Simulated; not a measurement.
# What HF and r²SCAN cost for CH6OSiTe

CH6OSiTe has 10 atoms, and is taken here as neutral and with spin multiplicity 1. A run at the r²SCAN-D4/def2-SVP level (102 basis functions) took 3.3 s, on 2 threads of an Intel Xeon at 2.5 GHz (Skylake/Cascade Lake). Every run below took under ten seconds.

Neighbour distances include: Si–Te 2.84 Å, C–Te 2.15 Å, Si–O 1.52 Å, Te–H 1.64 Å. Single points, run with an electronic-structure code. Each one ran with 2 threads of an Intel Xeon at 2.5 GHz (Skylake/Cascade Lake).
- r²SCAN-D4 (def2-SVP, 102 functions; no search from other starts; core potential): 3.3 s; energy −674.26161 hartree
- HF (STO-3G, 52 functions): 1.1 s; energy −6947.35866 hartree

No cost ratio is given, since the runs differ in settings.

The r²SCAN-D4/def2-SVP run was launched with `dft run input.yaml --threads 2 --pin off --max-ram 4350MiB --events-out events.jsonl --progress --plain --runs-dir runs`.

Each time is the wall time of a single run on a shared host, where other jobs can slow it. The program was a development build of December 2026, and later builds may differ in speed. Unless noted, its times include a search for a lower state from other starts. The results hold for the settings shown, and need not be converged.
